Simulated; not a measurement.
How long does CCSD(T) take for SnHOBrF?

SnHOBrF (SMILES [OH][Sn]([F])[Br]) has 5 atoms, and is taken here as neutral and with spin multiplicity 2. A run at the CCSD(T)/def2-TZVPP level (174 basis functions) finished in 4.8 s, on one NVIDIA H100 GPU and 2 threads of an AMD EPYC 7R13 (Zen 3). Every run below took under a minute.

Neighbour distances: Sn–Br 2.50 Å, Sn–F 1.91 Å, Sn–O 1.96 Å, O–H 0.96 Å. Single points, computed with an electronic-structure code. Settings: unrestricted; core potential.

Method     Basis                       Energy (hartree)  Correlation energy (hartree)  Dipole (D)  Wall time  Hardware                                            Notes
PBE-D4     def2-TZVPP (174 functions)  −2963.73830       –                             3.06        4.9 s      2 threads, AMD EPYC 7R13 (Zen 3)                    also forces
r²SCAN-D4  def2-TZVPP (174 functions)  −2964.28430       –                             3.18        8.0 s      2 threads, AMD EPYC 7R13 (Zen 3)                    also forces
B3LYP-D4   def2-TZVPP (174 functions)  −2964.39727       –                             3.30        9.0 s      2 threads, AMD EPYC 7R13 (Zen 3)                    also forces
PBE0-D4    def2-TZVPP (174 functions)  −2963.82498       –                             –           7.0 s      2 threads, AMD EPYC 7R13 (Zen 3)
ωB97M-V    def2-TZVPP (174 functions)  −2964.05234       –                             3.32        18 s       2 threads, AMD EPYC 7R13 (Zen 3)                    also forces
B2PLYP     def2-TZVPP (174 functions)  −2963.59886       –                             –           10 s       2 threads, AMD EPYC 7R13 (Zen 3)                    15 frozen orbitals
MP2        def2-QZVPP (315 functions)  −2962.51996       −1.63980                      –           4.0 s      1 × NVIDIA H100 + 2 threads, AMD EPYC 7R13 (Zen 3)  15 frozen orbitals
CCSD(T)    def2-TZVPP (174 functions)  −2961.91494       −1.09623                      –           4.8 s      1 × NVIDIA H100 + 2 threads, AMD EPYC 7R13 (Zen 3)  15 frozen orbitals

No ratio to PBE-D4/def2-TZVPP is drawn for the higher levels, because of different hardware or settings or searches for a lower state.

The CCSD(T)/def2-TZVPP run was launched with:
    dft run in.yaml --threads 2 --pin off --events-out ev --progress --plain --max-ram 22528MiB --backend cuda --devices 0, --max-vram 18GiB

Times are wall-clock times, each measured once on a host shared with other jobs, which makes it rough. Other jobs may have used the GPU too. The times of the program are those of a development build of December 2026. Unless noted, its times include a search for a lower state from other starts. Results belong to these settings; their convergence is not shown here.
